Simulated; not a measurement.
# What PBE and CCSD(T) cost for Mg2H3

Mg2H3 has 5 atoms, and is taken here with a charge of −1 and with spin multiplicity 5, which need not be its ground state. A run at the CCSD(T)/def2-TZVPPD level (121 basis functions) needed 23 s, on 4 threads of an Arm Neoverse V1, building on an earlier run. Every run below took under a minute.

Neighbour distances: Mg–Mg 2.92 Å, Mg–H 1.85 to 1.86 Å, H–H 0.76 Å. No bond of normal length joins Mg2H and H2, which come within 3.08 Å. Single points, computed with an electronic-structure code. Settings: unrestricted; no search from other starts; started from an earlier run. Each run used 4 threads of an Arm Neoverse V1.

| Method | Basis | Energy (hartree) | Correlation energy (hartree) | Wall time | Notes |
| --- | --- | --- | --- | --- | --- |
| PBE-D4 | def2-TZVPD (97 functions) | −401.59544 | – | 0.85 s |  |
| r²SCAN-D4 | def2-TZVPD (97 functions) | −401.80038 | – | 1.9 s |  |
| HF | def2-TZVPD (97 functions) | −400.87296 | – | 0.55 s |  |
| BHLYP-D4 | def2-TZVPD (97 functions) | −401.83137 | – | 1.1 s |  |
| HSE06-D4 | def2-TZVPD (97 functions) | −401.62440 | – | 1.1 s |  |
| ωB97M-V | def2-TZVPD (97 functions) | −401.77821 | – | 3.9 s |  |
| MP2 | def2-TZVPD (97 functions) | −401.27471 | −0.40174 | 0.55 s | 2 frozen orbitals |
| RPA@PBE | def2-TZVPD (97 functions) | −401.54977 | −0.69711 | 1.2 s | 2 frozen orbitals |
| CCSD(T) | def2-TZVPPD (121 functions) | −401.32232 | −0.44869 | 23 s | 2 frozen orbitals |

No ratio to PBE-D4/def2-TZVPD is drawn for the higher levels, because of different settings or a start from an earlier run. The highest filled level lies above zero in at least one run, where the extra charge is then held only by the finite basis.

The CCSD(T)/def2-TZVPPD run was launched with `dft run in.yaml --threads 4 --pin off --events-out ev --progress --plain --max-ram 3916MiB`.

Each time is the wall time of a single run on a host shared with other jobs, which makes it rough. The program was a development build of December 2026, and later builds may differ in speed. The results hold for the settings shown, and need not be converged.
